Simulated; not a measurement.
Timings for C5H7N: PBE, B3LYP and more

C5H7N (SMILES CC=CCC#N) has 13 atoms, and is taken here as neutral and with spin multiplicity 1. A geometry optimisation at the B3LYP-D4/def2-TZVPP level (284 basis functions) took 98 s, on 4 threads of an Intel Xeon at 2.5 GHz (Skylake/Cascade Lake).

Neighbour distances at the start: C–N 1.17 Å, C–C 1.35 to 1.51 Å, C–H 1.10 to 1.11 Å. Geometry optimisations, run with an electronic-structure code.

Method     Basis                       Energy (hartree)  Dipole (D)  Wall time  Hardware
PBE-D4     def2-SVP (119 functions)    −248.95726        4.09        6.9 s      4 threads, Arm Neoverse N1
r²SCAN-D4  def2-TZVPP (284 functions)  −249.40380        4.45        85 s       4 threads, Intel Xeon at 2.5 GHz (Skylake/Cascade Lake)
HF         6-31G* (104 functions)      −247.84245        4.44        12 s       4 threads, Arm Neoverse N1
B3LYP-D4   def2-TZVPP (284 functions)  −249.57920        4.38        98 s       4 threads, Intel Xeon at 2.5 GHz (Skylake/Cascade Lake)
PBE0-D4    def2-TZVPP (284 functions)  −249.25587        4.40        78 s       4 threads, Arm Neoverse N1

No ratio to PBE-D4/def2-SVP is drawn for r²SCAN-D4/def2-TZVPP, B3LYP-D4/def2-TZVPP or PBE0-D4/def2-TZVPP, since the runs differ in hardware or settings.

The B3LYP-D4/def2-TZVPP run was launched with:
    dft run input.yaml --threads 4 --pin off --max-ram 10240MiB --backend cpu --events-out ev --progress --plain --runs-dir out

Times are wall-clock times, each measured once on a shared host, where other jobs can slow it. The program was a development build of December 2026, and later builds may differ in speed. Unless noted, its times include a search for a lower state from other starts. Results belong to these settings; their convergence is not shown here.
